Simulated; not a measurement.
# The cost of calculations on SnH3Se3F

SnH3Se3F (SMILES F[Se][Se][SnH2][SeH]) has 8 atoms, and is taken here as neutral and with spin multiplicity 1. A run at the r²SCAN-D4/def2-SVP level (151 basis functions) needed 4.2 s, on 2 threads of an Arm Neoverse V2. Every run below took under ten seconds.

Neighbour distances include: Sn–Se 2.50 to 2.63 Å, Se–Se 2.21 Å, Se–F 1.87 Å, Sn–H 1.72 to 1.73 Å. Single points, computed with an electronic-structure code. Each one ran with 2 threads of an Arm Neoverse V2.
- r²SCAN-D4 (def2-SVP, 151 functions; no search from other starts; core potential): 4.2 s; energy −7519.70196 hartree, HOMO–LUMO gap 2.80 eV
- HF (STO-3G, 89 functions): 1.3 s; energy −13183.81818 hartree

No cost ratio is given, since the runs differ in settings.

The r²SCAN-D4/def2-SVP run was launched with `dft run input.yaml --threads 2 --pin off --max-ram 6090MiB --events-out events.jsonl --progress --plain --runs-dir runs`.

Times are wall-clock times, each measured once on a shared host, where other jobs can slow it. The times of the program are those of a development build of December 2026. Unless noted, its times include a search for a lower state from other starts. The results hold for the settings shown, and need not be converged.
